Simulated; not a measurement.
# Ge4: results and run times by method

Ge4 has 4 atoms, and is taken here as neutral and with spin multiplicity 3, which need not be its ground state. A run at the PBE0-D4/def2-TZVP level (192 basis functions) took 11 s, on 4 threads of an Arm Neoverse V1.

Neighbour distances: Ge–Ge 2.42 to 2.85 Å. Single points, run with an electronic-structure code. Settings: def2-TZVP (192 functions); unrestricted; no search from other starts. Each one ran with 4 threads of an Arm Neoverse V1.

| Method | Energy (hartree) | Wall time | Notes |
| --- | --- | --- | --- |
| PBE-D4 | −8306.79649 | 5.5 s | started from an earlier run |
| r²SCAN-D4 | −8307.99204 | 15 s | started from an earlier run |
| PBE0-D4 | −8306.98543 | 11 s |  |

No ratio to PBE-D4 is drawn for r²SCAN-D4 or PBE0-D4, because of different settings or a start from an earlier run.

The PBE0-D4 run was launched with `dft run in.yaml --threads 4 --pin off --events-out ev --progress --plain --max-ram 4787MiB`.

Each time is the wall time of a single run on a shared host, where other jobs can slow it. The times of the program are those of a development build of December 2026. The results hold for the settings shown, and need not be converged.
